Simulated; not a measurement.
Timings for C3H6F2Se: HF and r²SCAN

C3H6F2Se (SMILES CC(F)[Se]CF) has 12 atoms, and is taken here as neutral and with spin multiplicity 1. A run at the r²SCAN-D4/def2-SVP level (132 basis functions) finished in 0.70 s, on 4 threads of an AMD EPYC 9R45 (Zen 5). Every run below took under ten seconds.

Neighbour distances: C–Se 1.96 to 1.99 Å, C–F 1.36 to 1.37 Å, C–C 1.51 Å, C–H 1.09 to 1.10 Å. Single points, run with an electronic-structure code. Hardware for each run: 4 threads of an AMD EPYC 9R45 (Zen 5).

Method     Basis                     Energy (hartree)  Wall time  Notes
r²SCAN-D4  def2-SVP (132 functions)  −2718.45238       0.70 s     no search from other starts
HF         STO-3G (49 functions)     −2685.33618       0.14 s

No ratio is drawn from the two times, since the runs differ in settings.

The r²SCAN-D4/def2-SVP run was launched with:
    dft run input.yaml --threads 4 --pin off --max-ram 7830MiB --events-out events.jsonl --progress --plain --runs-dir runs

Times are wall-clock times, each measured once on a shared host, where other jobs can slow it. The times of the program are those of a development build of December 2026. Unless noted, its times include a search for a lower state from other starts. Results belong to these settings; their convergence is not shown here.
